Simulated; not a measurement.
# What r²SCAN and CCSD(T) cost for GaSiH2O

GaSiH2O (SMILES [SiH2+][O][Ga]) has 5 atoms, and is taken here with a charge of +1 and with spin multiplicity 1. A run at the CCSD(T)/def2-TZVPP level (149 basis functions) took 11 s, on 2 threads of an Intel Xeon 6975P-C (Granite Rapids). Every run below took under a minute.

Neighbour distances: Ga–O 1.99 Å, Si–O 1.55 Å, Si–H 1.47 Å. Single points, computed with an electronic-structure code. Hardware for each run: 2 threads of an Intel Xeon 6975P-C (Granite Rapids).
- PBE0 (def2-TZVPD, 155 functions; also forces): 2.6 s; energy −2290.14787 hartree, HOMO–LUMO gap 5.25 eV
- CCSD(T) (def2-TZVPP, 149 functions; 15 frozen orbitals): 11 s; energy −2288.64351 hartree, correlation energy −0.55975 hartree

No cost ratio is given, since the runs differ in settings.

Another geometry was used too. Neighbour distances: Ga–O 2.13 Å, Si–O 1.54 Å, Si–H 1.45 Å. Single point, run with an electronic-structure code. Settings: def2-SVP (74 functions); no search from other starts. r²SCAN-D4 took 0.69 s on 2 threads of an Intel Xeon 6975P-C (Granite Rapids). Result: energy −2290.08043 hartree, HOMO–LUMO gap 4.59 eV.

The CCSD(T)/def2-TZVPP run was launched with `dft run input.yaml --threads 2 --pin off --max-ram 4350MiB --events-out events.jsonl --progress --plain --runs-dir runs`.

Times are wall-clock times, each measured once on a host shared with other jobs, which makes it rough. The times of the program are those of a development build of December 2026. Unless noted, its times include a search for a lower state from other starts. The results hold for the settings shown, and need not be converged.
